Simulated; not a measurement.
# C7H4N2 at 3 levels of theory: results, times and hardware

C7H4N2 (SMILES C#Cc1nc[nH]c1C#C) has 13 atoms, and is taken here as neutral and with spin multiplicity 1. A run at the CCSD(T)/def2-SVP level (146 basis functions) took 92 s, on 2 threads of an Arm Neoverse V1. Every run below took under five minutes.

Neighbour distances: C–N 1.31 to 1.38 Å, C–C 1.21 to 1.42 Å, N–H 1.01 Å, C–H 1.07 to 1.09 Å. Single points, run with an electronic-structure code. Each run used 2 threads of an Arm Neoverse V1.
- MP2 (def2-TZVPP, 335 functions; 9 frozen orbitals): 23 s; energy −377.76311 hartree, correlation energy −1.46223 hartree
- CCSD(T) (def2-SVP, 146 functions; 9 frozen orbitals): 92 s; energy −377.17275 hartree, correlation energy −1.29275 hartree

No cost ratio is given, since the runs differ in settings.

Another geometry was used too. Neighbour distances: C–N 1.30 to 1.37 Å, C–C 1.20 to 1.40 Å, N–H 1.01 Å, C–H 1.05 to 1.07 Å. Single point, run with an electronic-structure code. Settings: def2-SVP (146 functions); no search from other starts. r²SCAN-D4 took 4.2 s on 2 threads of an Arm Neoverse V1. Result: energy −378.01796 hartree, HOMO–LUMO gap 3.87 eV.

The CCSD(T)/def2-SVP run was launched with `dft run input.yaml --threads 2 --pin off --max-ram 5220MiB --events-out events.jsonl --progress --plain --runs-dir runs`.

Each time is the wall time of a single run on a shared host, where other jobs can slow it. The times of the program are those of a development build of December 2026. Unless noted, its times include a search for a lower state from other starts. The results hold for the settings shown, and need not be converged.
